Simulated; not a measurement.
# C10H8CrO3S: results and run times by method

C10H8CrO3S has 23 atoms, and is taken here with a charge of −1 and with spin multiplicity 2. A run at the PBE-QIDH/def2-TZVP level (533 basis functions) took 15 s, on one NVIDIA H100 GPU and 2 threads of an AMD EPYC 7R13 (Zen 3), building on an earlier run. Every run below took under a minute.

Neighbour distances include: Cr–C 1.83 to 2.25 Å, C–S 1.77 to 1.82 Å, C–O 1.17 Å, C–C 1.42 to 1.43 Å. Single points, computed with an electronic-structure code. Settings: def2-TZVP (533 functions); unrestricted; no search from other starts; density fitting. Hardware for each run: one NVIDIA H100 GPU and 2 threads of an AMD EPYC 7R13 (Zen 3).
- LDA (started from an earlier run): 11 s; energy −2045.90290 hartree
- PBE-D4 (started from an earlier run): 15 s; energy −2053.51669 hartree
- r²SCAN-D4 (started from an earlier run): 22 s; energy −2054.20911 hartree
- PBE0-D4: 27 s; energy −2053.50438 hartree
- r²SCANh-D4 (started from an earlier run): 21 s; energy −2054.13199 hartree
- PBE-QIDH (23 frozen orbitals; started from an earlier run): 15 s; energy −2053.14121 hartree

No ratio to PBE-D4 is drawn for the higher levels, because of different settings or a start from an earlier run. The highest filled level lies above zero in at least one run, where the extra charge is then held only by the finite basis. ⟨S²⟩ of the unrestricted determinant reaches 1.39, against 0.75 for a pure spin state.

The PBE-QIDH run was launched with `dft run in.yaml --threads 2 --pin off --events-out ev --progress --plain --max-ram 22528MiB --backend cuda --devices 0, --max-vram 18GiB`.

Times are wall-clock times, each measured once on a shared host, where other jobs can slow it. Other jobs may have used the GPU too. The times of the program are those of a development build of December 2026. Results belong to these settings; their convergence is not shown here.
